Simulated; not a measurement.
Timings for Cu2S: PBE, CCSD(T) and more

Cu2S has 3 atoms, and is taken here with a charge of −1 and with spin multiplicity 2. A run at the CCSD(T)/def2-TZVPD level (142 basis functions) finished in 15 s, on 4 threads of an Arm Neoverse V1, building on an earlier run. Every run below took under a minute.

Neighbour distances: Cu–Cu 2.65 Å, Cu–S 2.12 Å. Single points, run with an electronic-structure code. Settings: def2-TZVPD (142 functions); unrestricted. Hardware for each run: 4 threads of an Arm Neoverse V1.

Method     Energy (hartree)  Correlation energy (hartree)  Wall time  Notes
PBE-D4     −3678.70757       –                             2.5 s      no search from other starts; started from an earlier run
r²SCAN-D4  −3679.29743       –                             7.0 s      no search from other starts; started from an earlier run
PBE0-D4    −3678.71478       –                             14 s
CCSD(T)    −3676.45495       −0.99934                      15 s       23 frozen orbitals; no search from other starts; started from an earlier run

No ratio to PBE-D4 is drawn for r²SCAN-D4, PBE0-D4 or CCSD(T), because of different settings or a start from an earlier run. The highest filled level lies above zero in at least one run, where the extra charge is then held only by the finite basis.

The CCSD(T) run was launched with:
    dft run in.yaml --threads 4 --pin off --events-out ev --progress --plain --max-ram 3916MiB

Times are wall-clock times, each measured once on a shared host, where other jobs can slow it. The program was a development build of December 2026, and later builds may differ in speed. Unless noted, its times include a search for a lower state from other starts. Results belong to these settings; their convergence is not shown here.
